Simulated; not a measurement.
# How long does r²SCAN take for Sn16TeSe15?

The system is a supercell of composition Sn16TeSe15. A run at the r²SCAN level (32 atoms, 2×3×2 k mesh) needed 4.0 min, on 4 threads of an Intel Xeon Platinum 8259CL (Cascade Lake). Every run below took under five minutes.

Starting cell: 32 atoms, edges of 9.135, 9.571 and 11.785 Å, angles of 90°, 90° and 118.5°, 28.29 Å³ per atom. Relaxation of the atoms, run with an electronic-structure code. Settings: plane waves to 420 eV with PAW; a 2×2×2 k mesh; no spin polarisation. PBE took 94 s on 4 threads of an Intel Xeon 6975P-C (Granite Rapids). Result: gap 0.96 eV.

Another structure of this composition: 32 atoms, edges of 11.664, 8.253 and 9.402 Å, angles of 90°, 28.28 Å³ per atom. Single point with forces, stress, populations and field gradients, computed with an electronic-structure code. Settings: plane waves to 500 eV with PAW; a 2×3×2 k mesh; no spin polarisation. r²SCAN took 4.0 min on 4 threads of an Intel Xeon Platinum 8259CL (Cascade Lake). Result: gap 0.87 eV, pressure −0.4 GPa, largest force 0.239 eV/Å.

The r²SCAN run was launched with `dft run input.yaml --threads 4 --pin off --max-ram 8192MiB --backend cpu --events-out ev --progress --plain --runs-dir out`.

Times are wall-clock times, each measured once on a host shared with other jobs, which makes it rough. The program was a development build of December 2026, and later builds may differ in speed. Gaps lie between the cell's highest filled and lowest empty level on the k mesh. The results hold for the settings shown, and need not be converged.
